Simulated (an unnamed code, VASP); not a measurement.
# Y2CH2: results and run times by method

The system is a crystal of composition Y2CH2.

Starting cell: 5 atoms, space group P-3m1, edges of 3.656, 3.656 and 5.997 Å, angles of 90°, 90° and 120°, 13.88 Å³ per atom. Relaxations of cell and atoms, computed with VASP 6.6.1. Settings: plane waves to 600 eV with PAW (C, H, Y_sv); no spin polarisation.
- LDA (6×6×3 mesh): 2.0 min with 1 MPI rank on an Intel Xeon Platinum 8375C (Ice Lake); relaxed volume 13.26 Å³/atom, no gap
- PBEsol (6×6×3 mesh): 1.7 min with 1 MPI rank on an Intel Xeon Platinum 8375C (Ice Lake); relaxed volume 13.56 Å³/atom, no gap
- r²SCAN (10×10×5 mesh): 19 min with 1 MPI rank on an AMD EPYC 9R45 (Zen 5); relaxed volume 13.96 Å³/atom, no gap

No ratio to LDA is drawn for r²SCAN, since the runs differ in hardware and settings. The time of r²SCAN includes a first step with PBE, which took 50 s.

Another cell: 5 atoms, space group P-3m1, edges of 3.657, 3.657 and 5.992 Å, angles of 90°, 90° and 120°, 13.88 Å³ per atom. Single points with forces, stress, populations and fields on a grid, run with the unnamed code. Settings: plane waves to 420 eV with PAW; a 6×6×4 k mesh; no spin polarisation. Each one ran with 4 threads of an Arm Neoverse V1.
- PBE: no gap, pressure 0.7 GPa, largest force 0.007 eV/Å
- PBE0 (also DOS): no gap, pressure −0.3 GPa, largest force 0.257 eV/Å

The PBE0 run was launched with `dft run input.yaml --threads 4 --pin off --max-ram 8192MiB --backend cpu --events-out ev --progress --plain --runs-dir out`.

Each time is the wall time of a single run on a host shared with other jobs, which makes it rough. The unnamed code was a development build of December 2026. The results hold for the settings shown, and need not be converged.
